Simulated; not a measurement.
The cost of calculations on LaS

The system is a crystal of composition LaS. A run at the r²SCAN level (4 atoms, 10×10×6 k mesh) took 17 s, on 2 threads of an Arm Neoverse V1.

Cell: 4 atoms, space group P6_3/mmc, edges of 4.946, 4.946 and 5.839 Å, angles of 90°, 90° and 120°, 30.93 Å³ per atom. Single points with forces, stress and populations, run with an electronic-structure code. Settings: a 10×10×6 k mesh; no spin polarisation. Each one ran with 2 threads of an Arm Neoverse V1.

Method  Basis        Gap (eV)  Pressure (GPa)  Wall time  Notes
LDA     PAW, 420 eV  none      −3.7            6.9 s
PBEsol  PAW, 420 eV  none      −2.4            7.5 s
r²SCAN  PAW, 500 eV  none      0.1             17 s       also fields on a grid

No ratio to LDA is drawn for r²SCAN, since the runs differ in settings.

The r²SCAN run was launched with:
    dft run input.yaml --threads 2 --pin off --max-ram 2662MiB --backend cpu --events-out ev --progress --plain --runs-dir out

Each time is the wall time of a single run on a shared host, where other jobs can slow it. The program was a development build of December 2026, and later builds may differ in speed. Results belong to these settings; their convergence is not shown here.
